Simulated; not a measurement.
# Timings for InH2: PBE, full CI and more

InH2 has 3 atoms, and is taken here with a charge of +1 and with spin multiplicity 5, which need not be its ground state. A run at the full CI/def2-TZVPP level (78 basis functions) finished in 14 s, on 1 thread of an Arm Neoverse V2. Every run below took under five minutes.

Neighbour distances: In–H 1.97 Å. Single points, computed with an electronic-structure code. Settings: core potential. Each one ran with 1 thread of an Arm Neoverse V2.

| Method | Basis | Energy (hartree) | Correlation energy (hartree) | Wall time | Notes |
| --- | --- | --- | --- | --- | --- |
| PBE | def2-TZVPP (78 functions) | −190.68352 | – | 1.3 s | unrestricted |
| B97M-V | def2-TZVPP (78 functions) | −190.67118 | – | 5.5 s | unrestricted |
| r²SCAN | def2-TZVPP (78 functions) | −190.76526 | – | 2.7 s | unrestricted |
| HF | def2-TZVPP (78 functions) | −189.83675 | – | 0.42 s | unrestricted |
| B3LYP | def2-TZVPP (78 functions) | −190.75062 | – | 1.3 s | unrestricted |
| PBE0 | def2-TZVPP (78 functions) | −190.69341 | – | 1.2 s | unrestricted |
| ωB97M-V | def2-TZVPP (78 functions) | −190.61774 | – | 5.5 s | unrestricted |
| B2PLYP | def2-TZVPP (78 functions) | −190.40707 | – | 2.0 s | 9 frozen orbitals; unrestricted |
| RPA@PBE | def2-TZVPP (78 functions) | −189.89677 | −0.07673 | 1.8 s | 9 frozen orbitals; unrestricted |
| FIC-NEVPT4(SD)(4,6) | def2-mTZVP (42 functions) | −189.83257 | – | 1.2 s | frozen core; restricted open-shell; density fitting |
| CCSD(T) | def2-TZVPP (78 functions) | −189.84801 | −0.01125 | 2.0 s | 9 frozen orbitals; unrestricted |
| CCSDT | def2-SVP (36 functions) | −189.85882 | −0.03269 | 97 s | 4 frozen orbitals; unrestricted; also forces |
| CCSDT(Q) | def2-TZVPP (78 functions) | −189.84805 | −0.01128 | 22 s | 9 frozen orbitals; unrestricted |
| full CI | def2-TZVPP (78 functions) | −189.84575 | – | 14 s | 9 frozen orbitals; restricted open-shell |

No ratio to PBE/def2-TZVPP is drawn for the higher levels, because of different settings or searches for a lower state.

The full CI/def2-TZVPP run was launched with `dft run in.yaml --threads 1 --pin off --events-out ev --progress --plain --max-ram 2393MiB`.

Each time is the wall time of a single run on a shared host, where other jobs can slow it. The program was a development build of December 2026, and later builds may differ in speed. Unless noted, its times include a search for a lower state from other starts. The results hold for the settings shown, and need not be converged.
